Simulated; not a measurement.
How long does HSE06 take for Ga48SbN47?

The system is a supercell of composition Ga48SbN47 with a charge of +1 per cell. A run at the HSE06 level (96 atoms, 1×1×1 shifted k mesh) finished in 88 s, on one NVIDIA H100 GPU and 4 threads of an AMD EPYC 7R13 (Zen 3), building on an earlier run. Every run below took under five minutes.

Cell: 96 atoms, edges of 11.150, 11.150 and 10.487 Å, angles of 90°, 90° and 120°, 11.76 Å³ per atom. Single points with forces, computed with an electronic-structure code. Settings: spin-polarised; total moment held. Each one ran with one NVIDIA H100 GPU and 4 threads of an AMD EPYC 7R13 (Zen 3).

Method  Basis                         k mesh         Gap (eV)  Largest force (eV/Å)  Net moment (μB)  Wall time  Notes
PBE     PAW (an earlier set), 420 eV  2×2×2 shifted  0.08      0.045                 1.00             29 s       started from an earlier run; also populations, field gradients and analysis of states
r²SCAN  PAW (an earlier set), 500 eV  1×1×1 shifted  0.45      0.102                 1.00             4.2 s
HSE06   PAW (an earlier set), 420 eV  1×1×1 shifted  0.94      0.200                 1.00             88 s       started from an earlier run; also populations, field gradients and analysis of states

No ratio to PBE is drawn for r²SCAN or HSE06, since the runs differ in settings.

Another structure of this composition, at the start: 96 atoms, edges of 9.548, 11.025 and 10.371 Å, angles of 90°, 11.37 Å³ per atom. Relaxation of the atoms, run with an electronic-structure code. Further output: populations and analysis of states. Settings: plane waves to 420 eV with PAW; a 1×1×1 shifted k mesh; spin-polarised; symmetry off. HSE06 took 1.9 min on one NVIDIA GB200 GPU and 8 threads of an Arm Neoverse V2. Result: gap 1.02 eV, net moment 1.00 μB.

The HSE06 (relaxation) run was launched with:
    dft run in.yaml --threads 8 --pin off --max-ram 118750MiB --runs-dir r --events-out ev --progress --plain --backend cuda --devices 0, --max-vram 170GiB

Each time is the wall time of a single run on a host shared with other jobs, which makes it rough. Other jobs may have used the GPU too. The times of the program are those of a development build of December 2026. With spin, its times can include a search for a lower state. Gaps lie between the cell's highest filled and lowest empty level on the k mesh. Results belong to these settings; their convergence is not shown here.
